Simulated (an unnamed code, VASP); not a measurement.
# How long does r²SCAN take for Hf9Ti8N8O15?

The system is an interface cell of composition Hf9Ti8N8O15. A relaxation of the atoms at the r²SCAN+rVV10 level (40 atoms, 9×9×1 k mesh) took 59 s in the unnamed code, on one NVIDIA H100 GPU and 4 threads of an AMD EPYC 7R13 (Zen 3).

Starting cell: 40 atoms, edges of 6.182, 6.182 and 25.169 Å, angles of 90°, 90° and 120°. Relaxation of the atoms, run with the unnamed code. Settings: plane waves to 500 eV with PAW (an earlier set); a 9×9×1 k mesh; no spin polarisation. r²SCAN+rVV10 took 59 s on one NVIDIA H100 GPU and 4 threads of an AMD EPYC 7R13 (Zen 3). Result: no gap.

Another structure of this composition: 40 atoms, edges of 6.244, 6.244 and 24.353 Å, angles of 90°, 90° and 120°. Single point with forces and stress, run with VASP 6.6.1. Settings: plane waves to 520 eV with PAW (Hf_pv, N, O, Ti_sv); a 4×4×1 k mesh; no spin polarisation; PBE. Result: no gap, largest force 0.158 eV/Å.

Each time is the wall time of a single run on a shared host, where other jobs can slow it. Other jobs may have used the GPU too. The unnamed code was a development build of December 2026, and later builds may differ in speed. Results belong to these settings; their convergence is not shown here.
